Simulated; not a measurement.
# How long does r²SCAN take for CH3F2Si?

CH3F2Si (SMILES F.[H][C-]=[SiH]F) has 7 atoms, and is taken here with a charge of −1 and with spin multiplicity 1. A run at the r²SCAN-D4/def2-SVPD level (114 basis functions) needed 1.0 s, on 2 threads of an Intel Xeon Platinum 8488C (Sapphire Rapids).

Neighbour distances include: Si–F 1.77 Å, Si–C 1.71 Å, Si–H 1.50 Å, F–H 0.98 Å. No bond of normal length joins CH2FSi and HF, which come within 1.46 Å. Single points, run with an electronic-structure code. Hardware for each run: 2 threads of an Intel Xeon Platinum 8488C (Sapphire Rapids).

| Method | Basis | Energy (hartree) | HOMO–LUMO gap (eV) | Wall time | Notes |
| --- | --- | --- | --- | --- | --- |
| r²SCAN-D4 | def2-SVPD (114 functions) | −528.68485 | 3.66 | 1.0 s | no search from other starts |
| HF | STO-3G (27 functions) | −520.44343 | – | 0.08 s |  |

No cost ratio is given, since the runs differ in settings.

The r²SCAN-D4/def2-SVPD run was launched with `dft run input.yaml --threads 2 --pin off --max-ram 4350MiB --events-out events.jsonl --progress --plain --runs-dir runs`.

Each time is the wall time of a single run on a host shared with other jobs, which makes it rough. The times of the program are those of a development build of December 2026. Unless noted, its times include a search for a lower state from other starts. Results belong to these settings; their convergence is not shown here.
